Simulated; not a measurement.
# Timings for MgSi2H4ClF: HF and r²SCAN

MgSi2H4ClF (SMILES [F+]1[SiH2][SiH]2[Cl+][MgH-2]12) has 9 atoms, and is taken here as neutral and with spin multiplicity 1. A run at the r²SCAN-D4/def2-SVP level (106 basis functions) needed 2.1 s, on 2 threads of an Intel Xeon at 2.7 GHz. Every run below took under ten seconds.

Neighbour distances include: Si–Cl 2.39 Å, Mg–Cl 2.37 Å, Si–Si 2.32 Å, Mg–Si 2.65 Å. Single points, computed with an electronic-structure code. Each one ran with 2 threads of an Intel Xeon at 2.7 GHz.

| Method | Basis | Energy (hartree) | Wall time | Notes |
| --- | --- | --- | --- | --- |
| r²SCAN-D4 | def2-SVP (106 functions) | −1340.96720 | 2.1 s | no search from other starts |
| HF | STO-3G (45 functions) | −1323.37074 | 0.28 s |  |

No ratio is drawn from the two times, since the runs differ in settings.

The r²SCAN-D4/def2-SVP run was launched with `dft run input.yaml --threads 2 --pin off --max-ram 4350MiB --events-out events.jsonl --progress --plain --runs-dir runs`.

Times are wall-clock times, each measured once on a shared host, where other jobs can slow it. The program was a development build of December 2026, and later builds may differ in speed. Unless noted, its times include a search for a lower state from other starts. Results belong to these settings; their convergence is not shown here.
